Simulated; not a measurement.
# The cost of calculations on CaBr

The system is a crystal of composition CaBr. A run at the PBE0 level (4 atoms, 4×4×2 k mesh) took 29 s, on 2 threads of an Arm Neoverse V2. Every run below took under a minute.

Cell: 4 atoms, space group P6_3mc, edges of 4.084, 4.084 and 9.672 Å, angles of 90°, 90° and 120°, 34.93 Å³ per atom. Single points with forces, stress and fields on a grid, run with an electronic-structure code. Settings: plane waves to 420 eV with PAW; a 4×4×2 k mesh; no spin polarisation. Hardware for each run: 2 threads of an Arm Neoverse V2.
- PBE: 1.5 s; no gap, pressure 0.6 GPa, largest force 0.165 eV/Å
- PBE0: 29 s; no gap, pressure 0.6 GPa, largest force 0.156 eV/Å

At the same numerical settings on the same kind of machine, PBE0 took about 19 times as long as PBE.

The PBE0 run was launched with `dft run input.yaml --threads 2 --pin off --max-ram 5632MiB --backend cpu --events-out ev --progress --plain --runs-dir out`.

Times are wall-clock times, each measured once on a host shared with other jobs, which makes it rough. The program was a development build of December 2026, and later builds may differ in speed. Results belong to these settings; their convergence is not shown here.
